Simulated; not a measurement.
WB: results and run times by method

WB has 2 atoms, and is taken here with a charge of +1 and with spin multiplicity 5, which need not be its ground state. A run at the CCSD(T)/def2-TZVPP level (87 basis functions) finished in 54 s, on 1 thread of an AMD EPYC 7R13 (Zen 3).

Neighbour distances: W–B 1.96 Å. Single points, run with an electronic-structure code. Settings: unrestricted; core potential.

Method   Basis                       Energy (hartree)  Correlation energy (hartree)  Wall time  Hardware                                            Notes
PBE      def2-TZVPP (87 functions)   −91.40729         –                             19 s       1 thread, AMD EPYC 7R13 (Zen 3)
r²SCAN   def2-TZVPP (87 functions)   −91.44079         –                             37 s       1 thread, AMD EPYC 7R13 (Zen 3)
HF       def2-TZVPP (87 functions)   −90.67885         –                             11 s       1 thread, AMD EPYC 7R13 (Zen 3)
B3LYP    def2-TZVPP (87 functions)   −91.43270         –                             8.5 s      1 thread, AMD EPYC 7R13 (Zen 3)
PBE0     def2-TZVPP (87 functions)   −91.37083         –                             13 s       1 thread, AMD EPYC 7R13 (Zen 3)
ωB97M-V  def2-TZVPP (87 functions)   −91.30098         –                             32 s       1 thread, AMD EPYC 7R13 (Zen 3)
B2PLYP   def2-TZVPP (87 functions)   −91.18698         –                             27 s       1 thread, AMD EPYC 7R13 (Zen 3)                     5 frozen orbitals
B2PLYP   def2-QZVPP (138 functions)  −91.19158         –                             28 s       1 × NVIDIA H100 + 2 threads, AMD EPYC 7R13 (Zen 3)  5 frozen orbitals
MP2      def2-mTZVP (55 functions)   −90.73372         −0.07854                      13 s       1 thread, Arm Neoverse N1                           5 frozen orbitals; also forces
RPA@PBE  def2-TZVPP (87 functions)   −90.96969         −0.35387                      20 s       1 thread, AMD EPYC 7R13 (Zen 3)                     5 frozen orbitals

No ratio to PBE/def2-TZVPP is drawn for the higher levels, because of different hardware or settings or searches for a lower state. ⟨S²⟩ of the unrestricted determinant reaches 6.98, against 6.00 for a pure spin state.

Another geometry was used too. Neighbour distances: W–B 2.06 Å. Single points, computed with an electronic-structure code. Settings: core potential. Each one ran with 1 thread of an AMD EPYC 7R13 (Zen 3).

Method    Basis                      Energy (hartree)  Correlation energy (hartree)  Wall time  Notes
PBE       def2-TZVPP (87 functions)  −91.41050         –                             22 s       unrestricted
CCSD(T)   def2-TZVPP (87 functions)  −90.84663         −0.21094                      54 s       5 frozen orbitals; restricted open-shell
CCSDT(Q)  def2-SVP (46 functions)    −90.78114         −0.13648                      43 s       5 frozen orbitals; unrestricted

No ratio to PBE/def2-TZVPP is drawn for CCSD(T)/def2-TZVPP or CCSDT(Q)/def2-SVP, since the runs differ in settings. ⟨S²⟩ of the unrestricted determinant reaches 6.99, against 6.00 for a pure spin state. The T1 diagnostic reaches 0.080, so coupled cluster is less dependable here than usual.

The CCSD(T)/def2-TZVPP run was launched with:
    dft run in.yaml --threads 1 --pin off --events-out ev --progress --plain --max-ram 4096MiB --backend cpu

Each time is the wall time of a single run on a shared host, where other jobs can slow it. Other jobs may have used the GPU too. The program was a development build of December 2026, and later builds may differ in speed. Unless noted, its times include a search for a lower state from other starts. Results belong to these settings; their convergence is not shown here.
